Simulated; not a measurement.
# The cost of calculations on FeTlSe2

The system is a crystal of composition FeTlSe2. A run at the HSE06 level (8 atoms, 2×2×2 k mesh) needed 86 s, on 2 threads of an Intel Xeon 6975P-C (Granite Rapids). Every run below took under five minutes.

Cell: 8 atoms, space group C2/m, edges of 6.586, 6.586 and 7.110 Å, angles of 115.4°, 115.4° and 49.3°, 25.75 Å³ per atom. Single points with forces and stress, computed with an electronic-structure code. Settings: plane waves to 420 eV with PAW; a 5×5×4 k mesh; spin-polarised.

| Method | Gap (eV) | Pressure (GPa) | Largest force (eV/Å) | Net moment (μB) | Wall time | Hardware | Notes |
| --- | --- | --- | --- | --- | --- | --- | --- |
| PBE | 0.27 | 0.3 | 0.250 | 0.00 | 63 s | 2 threads, Intel Xeon Platinum 8488C (Sapphire Rapids) | also fields on a grid |
| PBEsol+U | none | 1.4 | 1.185 | 5.00 | 38 s | 4 threads, Intel Xeon Platinum 8259CL (Cascade Lake) | U = 6 eV on Fe; total moment held; also populations |

No ratio is drawn from the two times, since the runs differ in hardware and settings.

Another cell: 8 atoms, space group C2/m, edges of 5.548, 6.656 and 7.186 Å, angles of 64.6°, 90° and 114.6°, 26.58 Å³ per atom. Single point with forces, stress, DOS, Bader charges, populations and fields on a grid, computed with an electronic-structure code. Settings: plane waves to 420 eV with PAW; a 2×2×2 k mesh; no spin polarisation. HSE06 took 86 s on 2 threads of an Intel Xeon 6975P-C (Granite Rapids). Result: no gap, pressure −4.8 GPa, largest force 2.038 eV/Å.

The forces show that the atoms are well away from equilibrium.

The HSE06 run was launched with `dft run input.yaml --threads 2 --pin off --max-ram 5120MiB --backend cpu --events-out ev --progress --plain --runs-dir out`.

Each time is the wall time of a single run on a shared host, where other jobs can slow it. The times of the program are those of a development build of December 2026. With spin, its times can include a search for a lower state. Gaps are read on the k mesh, which can miss the band edges. The 2×2×2 mesh is coarse, and a denser one would cost more. The results hold for the settings shown, and need not be converged.
